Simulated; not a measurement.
# ScS4: results and run times by method

The system is a crystal of composition ScS4. A run at the r²SCAN level (10 atoms, 6×6×6 k mesh) took 45 s, on 1 thread of an AMD EPYC 7R43 (Zen 3).

Cell: 10 atoms, space group P4/nbm, edges of 5.568, 5.568 and 7.175 Å, angles of 90°, 22.24 Å³ per atom. Single points with forces and stress, computed with an electronic-structure code. Settings: no spin polarisation. Each one ran with 1 thread of an AMD EPYC 7R43 (Zen 3).

| Method | Basis | k mesh | Gap (eV) | Pressure (GPa) | Largest force (eV/Å) | Wall time |
| --- | --- | --- | --- | --- | --- | --- |
| PBE | PAW, 420 eV | 4×4×4 | none | 0.1 | 0.015 | 11 s |
| r²SCAN | PAW, 500 eV | 6×6×6 | none | −0.8 | 0.262 | 45 s |

No cost ratio is given, since the runs differ in settings.

The r²SCAN run was launched with `dft run input.yaml --threads 1 --pin off --max-ram 2560MiB --backend cpu --events-out ev --progress --plain --runs-dir out`.

Each time is the wall time of a single run on a shared host, where other jobs can slow it. The program was a development build of December 2026, and later builds may differ in speed. The results hold for the settings shown, and need not be converged.
